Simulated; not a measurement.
# The cost of calculations on Si3H5F

Si3H5F has 9 atoms, and is taken here with a charge of +1 and with spin multiplicity 2. A run at the PBE0/def2-TZVPD level (214 basis functions) took 4.3 min, on 1 thread of an Intel Xeon at 2.5 GHz (Skylake/Cascade Lake).

Neighbour distances: Si–Si 2.32 to 2.37 Å, Si–F 1.63 Å, Si–H 1.49 Å. Single point, computed with an electronic-structure code. Settings: def2-TZVPD (214 functions); unrestricted. PBE0 took 4.3 min on 1 thread of an Intel Xeon at 2.5 GHz (Skylake/Cascade Lake). Result: energy −970.62141 hartree.

Another geometry was used too. Neighbour distances: Si–Si 2.31 to 2.37 Å, Si–F 1.60 Å, Si–H 1.48 to 1.49 Å. Single point with forces, run with an electronic-structure code. Settings: def2-mTZVPP (130 functions); unrestricted. wPBEh took 32 s on 2 threads of an Arm Neoverse V2. Result: energy −970.65989 hartree.

The PBE0/def2-TZVPD run was launched with `dft run input.yaml --threads 1 --pin off --max-ram 2610MiB --events-out events.jsonl --progress --plain --runs-dir runs`.

Times are wall-clock times, each measured once on a host shared with other jobs, which makes it rough. The times of the program are those of a development build of December 2026. Unless noted, its times include a search for a lower state from other starts. The results hold for the settings shown, and need not be converged.
